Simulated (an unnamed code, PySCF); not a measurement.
# C8H7F: results and run times by method

C8H7F (SMILES C=Cc1cccc(F)c1) has 16 atoms, and is taken here as neutral and with spin multiplicity 1. A run at the MP2/def2-TZVPP level (377 basis functions) finished in 22 s in the unnamed code, on 2 threads of an Intel Xeon 6975P-C (Granite Rapids).

Neighbour distances: C–F 1.34 Å, C–C 1.34 to 1.47 Å, C–H 1.09 to 1.10 Å. Single points, run with the unnamed code. Each one ran with 2 threads of an Intel Xeon 6975P-C (Granite Rapids).

| Method | Basis | Energy (hartree) | Correlation energy (hartree) | HOMO–LUMO gap (eV) | Dipole (D) | Wall time | Notes |
| --- | --- | --- | --- | --- | --- | --- | --- |
| PBE0 | def2-SVPD (239 functions) | −408.14189 | – | 5.40 | 1.54 | 10 s | also forces |
| MP2 | def2-TZVPP (377 functions) | −408.09433 | −1.50499 | – | – | 22 s | 9 frozen orbitals |
| CCSD(T) | def2-SVP (161 functions) | −407.45588 | −1.32523 | – | – | 44 s | 9 frozen orbitals |

No ratio to PBE0/def2-SVPD is drawn for MP2/def2-TZVPP or CCSD(T)/def2-SVP, since the runs differ in settings.

Another geometry was used too. Neighbour distances: C–F 1.34 Å, C–C 1.33 to 1.46 Å, C–H 1.08 to 1.09 Å. NMR calculations, computed with PySCF 2.14.0 (with in-house routines). Settings: pcSseg-2 (422 functions); density fitting. Each run used 2 threads of an Intel Xeon Platinum 8488C (Sapphire Rapids).

| Method | Mean C shielding (ppm) | Mean H shielding (ppm) | HOMO–LUMO gap (eV) |
| --- | --- | --- | --- |
| KT3 | 55.2 | 24.96 | 3.71 |
| ωB97X-D | 45.3 | 24.65 | 8.85 |

At the same numerical settings on the same kind of machine, ωB97X-D took about as long as KT3.

Another geometry was used too. Neighbour distances: C–F 1.35 Å, C–C 1.33 to 1.46 Å, C–H 1.08 Å. Single point, run with the unnamed code. Settings: def2-SVP (161 functions); no search from other starts. r²SCAN-D4 took 2.4 s on 2 threads of an Intel Xeon 6975P-C (Granite Rapids). Result: energy −408.35788 hartree, HOMO–LUMO gap 4.03 eV.

The MP2/def2-TZVPP run was launched with `dft run input.yaml --threads 2 --pin off --max-ram 5220MiB --events-out events.jsonl --progress --plain --runs-dir runs`.

Times are wall-clock times, each measured once on a host shared with other jobs, which makes it rough. The unnamed code was a development build of December 2026, and later builds may differ in speed. Unless noted, its times include a search for a lower state from other starts. The results hold for the settings shown, and need not be converged.
